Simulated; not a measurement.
What HF and r²SCAN cost for C2H2LiP

C2H2LiP has 6 atoms, and is taken here as neutral and with spin multiplicity 1. A run at the r²SCAN-D4/def2-SVP level (65 basis functions) took 1.1 s, on 2 threads of an Arm Neoverse V1. Every run below took under ten seconds.

Neighbour distances include: C–P 1.76 Å, Li–P 2.28 Å, C–C 1.21 Å, Li–C 2.35 Å. Single points, run with an electronic-structure code. Hardware for each run: 2 threads of an Arm Neoverse V1.

Method     Basis                    Energy (hartree)  Wall time  Notes
r²SCAN-D4  def2-SVP (65 functions)  −425.97507        1.1 s      no search from other starts
HF         STO-3G (26 functions)    −420.14321        0.20 s

No cost ratio is given, since the runs differ in settings.

The r²SCAN-D4/def2-SVP run was launched with:
    dft run input.yaml --threads 2 --pin off --max-ram 4350MiB --events-out events.jsonl --progress --plain --runs-dir runs

Times are wall-clock times, each measured once on a host shared with other jobs, which makes it rough. The program was a development build of December 2026, and later builds may differ in speed. Unless noted, its times include a search for a lower state from other starts. The results hold for the settings shown, and need not be converged.
